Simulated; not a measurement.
How long does CCSD(T) take for C2H8AlSi?

C2H8AlSi has 12 atoms, and is taken here with a charge of +1 and with spin multiplicity 1. A run at the CCSD(T)/def2-SVP level (104 basis functions) needed 4.8 s, on 2 threads of an Arm Neoverse V1.

Neighbour distances include: Al–Si 2.64 Å, Si–C 1.90 Å, Al–C 1.92 to 1.93 Å, Si–H 1.49 to 1.61 Å. Single points, computed with an electronic-structure code. Each run used 2 threads of an Arm Neoverse V1.

Method   Basis                       Energy (hartree)  Correlation energy (hartree)  HOMO–LUMO gap (eV)  Wall time  Notes
PBE0     def2-TZVPD (232 functions)  −612.39452        –                             6.58                7.8 s      also forces
MP2      def2-TZVPP (258 functions)  −611.59207        −0.54041                      –                   4.8 s      12 frozen orbitals
CCSD(T)  def2-SVP (104 functions)    −611.28911        −0.51363                      –                   4.8 s      12 frozen orbitals

No ratio to PBE0/def2-TZVPD is drawn for MP2/def2-TZVPP or CCSD(T)/def2-SVP, since the runs differ in settings.

The CCSD(T)/def2-SVP run was launched with:
    dft run input.yaml --threads 2 --pin off --max-ram 4350MiB --events-out events.jsonl --progress --plain --runs-dir runs

Each time is the wall time of a single run on a host shared with other jobs, which makes it rough. The times of the program are those of a development build of December 2026. Unless noted, its times include a search for a lower state from other starts. Results belong to these settings; their convergence is not shown here.
